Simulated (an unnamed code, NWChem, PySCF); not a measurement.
# The cost of calculations on ZnBH2O3F

ZnBH2O3F (SMILES OB(O)[O][Zn][F]) has 8 atoms, and is taken here as neutral and with spin multiplicity 1. A run at the CCSD(T)/def2-TZVPP level (247 basis functions) finished in 5.3 min in the unnamed code, on 4 threads of an Arm Neoverse V2.

Neighbour distances: Zn–F 1.74 Å, Zn–O 1.78 Å, B–O 1.35 to 1.40 Å, O–H 0.96 Å. Single points, computed with the unnamed code. Each one ran with 4 threads of an Arm Neoverse V2.

| Method | Basis | Energy (hartree) | Correlation energy (hartree) | HOMO–LUMO gap (eV) | Dipole (D) | Wall time | Notes |
| --- | --- | --- | --- | --- | --- | --- | --- |
| BLYP-D4 | def2-TZVPP (247 functions) | −2131.38812 | – | 5.09 | – | 2.6 s |  |
| revPBE-D4 | def2-TZVPP (247 functions) | −2131.11011 | – | 5.23 | – | 2.6 s |  |
| B97M-V | def2-TZVPP (247 functions) | −2130.88795 | – | 5.68 | – | 10 s |  |
| r²SCAN-D4 | def2-TZVPP (247 functions) | −2131.16367 | – | 5.88 | 3.66 | 6.0 s | also forces |
| CAM-B3LYP-D4 | def2-TZVPP (247 functions) | −2131.35555 | – | 10.14 | – | 4.3 s |  |
| HSE06-D4 | def2-TZVPP (247 functions) | −2130.70659 | – | 7.01 | – | 4.3 s |  |
| PBE0-D4 | def2-TZVPP (247 functions) | −2130.72352 | – | 7.79 | – | 4.0 s |  |
| B2PLYP | def2-TZVPP (247 functions) | −2130.84805 | – | – | – | 7.0 s | 14 frozen orbitals |
| MP2 | def2-QZVPP (445 functions) | −2129.80630 | −1.68291 | – | – | 22 s | 14 frozen orbitals |
| RPA@PBE | def2-TZVPP (247 functions) | −2130.17020 | −2.21031 | – | – | 7.0 s | 14 frozen orbitals |
| CCSD(T) | def2-TZVPP (247 functions) | −2129.62608 | −1.56383 | – | – | 5.3 min | 14 frozen orbitals |

On like hardware and at like settings, B2PLYP/def2-TZVPP took about 2.7 times as long as BLYP-D4/def2-TZVPP, RPA@PBE/def2-TZVPP about 2.7 times and CCSD(T)/def2-TZVPP about 120 times. No ratio to BLYP-D4/def2-TZVPP is drawn for r²SCAN-D4/def2-TZVPP or MP2/def2-QZVPP, since the runs differ in settings.

Neighbour distances: Zn–F 1.74 Å, Zn–O 1.78 Å, B–O 1.35 to 1.40 Å, O–H 0.96 Å. Single points, computed with PySCF 2.14.0. Settings: 6-31G* (108 functions).

| Method | Energy (hartree) | Correlation energy (hartree) | HOMO–LUMO gap (eV) | Dipole (D) | Notes |
| --- | --- | --- | --- | --- | --- |
| PBE | −2130.18276 | – | 5.04 | 3.66 |  |
| B3LYP | −2130.87729 | – | 7.00 | 3.74 | also forces |
| CCSD(T) | −2128.67046 | −1.08776 | – | – | 10 frozen orbitals |

The geometry is the same as just above. Single points with forces, computed with NWChem 7.3.0.

| Method | Basis | Energy (hartree) | HOMO–LUMO gap (eV) | Dipole (D) | Notes |
| --- | --- | --- | --- | --- | --- |
| SVWN5 | pcseg-1 (111 functions) | −2125.54662 | 5.18 | 3.81 |  |
| B3LYP | 6-31G* (118 functions) | −2130.89178 | 7.02 | 3.68 | Cartesian functions |

The CCSD(T)/def2-TZVPP run was launched with `dft run in.yaml --threads 4 --pin off --events-out ev --progress --plain --max-ram 10444MiB`.

Times are wall-clock times, each measured once on a shared host, where other jobs can slow it. The unnamed code was a development build of December 2026, and later builds may differ in speed. Unless noted, its times include a search for a lower state from other starts. The results hold for the settings shown, and need not be converged.
